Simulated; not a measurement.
CClNSi: results and run times by method

CClNSi (SMILES ClC1=[Si]=N1) has 4 atoms, and is taken here as neutral and with spin multiplicity 1. A run at the r²SCAN-D4/def2-SVP level (64 basis functions) needed 2.9 s, on 1 thread of an AMD EPYC (Zen 3). Every run below took under ten seconds.

Neighbour distances: C–Cl 1.69 Å, Si–N 1.84 Å, Si–C 1.87 Å, C–N 1.28 Å. Single points, computed with an electronic-structure code. Each one ran with 1 thread of an AMD EPYC (Zen 3).

Method     Basis                    Energy (hartree)  Wall time  Notes
r²SCAN-D4  def2-SVP (64 functions)  −842.06198        2.9 s      no search from other starts
HF         STO-3G (28 functions)    −831.23874        0.39 s

No cost ratio is given, since the runs differ in settings.

The r²SCAN-D4/def2-SVP run was launched with:
    dft run input.yaml --threads 1 --pin off --max-ram 2610MiB --events-out events.jsonl --progress --plain --runs-dir runs

Times are wall-clock times, each measured once on a host shared with other jobs, which makes it rough. The times of the program are those of a development build of December 2026. Unless noted, its times include a search for a lower state from other starts. Results belong to these settings; their convergence is not shown here.
